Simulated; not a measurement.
Timings for Si3H8SO2: r²SCAN and PBE0

Si3H8SO2 (SMILES [SiH3]O[SiH2]O[SiH2]S) has 14 atoms, and is taken here as neutral and with spin multiplicity 3, which need not be its ground state. A run at the PBE0/def2-SVPD level (209 basis functions) took 19 s, on 4 threads of an Arm Neoverse V1. Every run below took under a minute.

Neighbour distances: Si–S 2.15 Å, Si–O 1.65 to 1.66 Å, S–H 1.35 Å, Si–H 1.48 to 1.49 Å. Single point, run with an electronic-structure code. Settings: def2-SVPD (209 functions); unrestricted. PBE0 took 19 s on 4 threads of an Arm Neoverse V1. Result: energy −1420.73490 hartree.

Another geometry was used too. Neighbour distances: Si–S 2.15 Å, Si–O 1.61 to 1.63 Å, S–H 1.32 Å, Si–H 1.45 to 1.46 Å. Single point, computed with an electronic-structure code. Settings: def2-SVP (140 functions); unrestricted; no search from other starts. r²SCAN-D4 took 5.4 s on 4 threads of an Arm Neoverse V1. Result: energy −1421.20692 hartree.

The PBE0/def2-SVPD run was launched with:
    dft run input.yaml --threads 4 --pin off --max-ram 7830MiB --events-out events.jsonl --progress --plain --runs-dir runs

Times are wall-clock times, each measured once on a host shared with other jobs, which makes it rough. The program was a development build of December 2026, and later builds may differ in speed. Unless noted, its times include a search for a lower state from other starts. The results hold for the settings shown, and need not be converged.
